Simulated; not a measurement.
# The cost of calculations on YTe2

The system is a crystal of composition YTe2. A run at the r²SCAN level (3 atoms, 10×10×6 k mesh) took 18 s, on 2 threads of an Arm Neoverse V1.

Cell: 3 atoms, space group P-3m1, edges of 4.273, 4.273 and 6.742 Å, angles of 90°, 90° and 120°, 35.53 Å³ per atom. Single points with forces, stress and populations, run with an electronic-structure code. Settings: a 10×10×6 k mesh; no spin polarisation. Hardware for each run: 2 threads of an Arm Neoverse V1.
- LDA (plane waves to 420 eV with PAW): 6.1 s; no gap, pressure −3.4 GPa, largest force 0.242 eV/Å
- PBEsol (plane waves to 420 eV with PAW): 6.6 s; no gap, pressure −2.1 GPa, largest force 0.114 eV/Å
- r²SCAN (plane waves to 500 eV with PAW; also fields on a grid): 18 s; no gap, pressure −0.1 GPa, largest force 0.089 eV/Å

No ratio to LDA is drawn for r²SCAN, since the runs differ in settings.

The r²SCAN run was launched with `dft run input.yaml --threads 2 --pin off --max-ram 2662MiB --backend cpu --events-out ev --progress --plain --runs-dir out`.

Each time is the wall time of a single run on a host shared with other jobs, which makes it rough. The program was a development build of December 2026, and later builds may differ in speed. The results hold for the settings shown, and need not be converged.
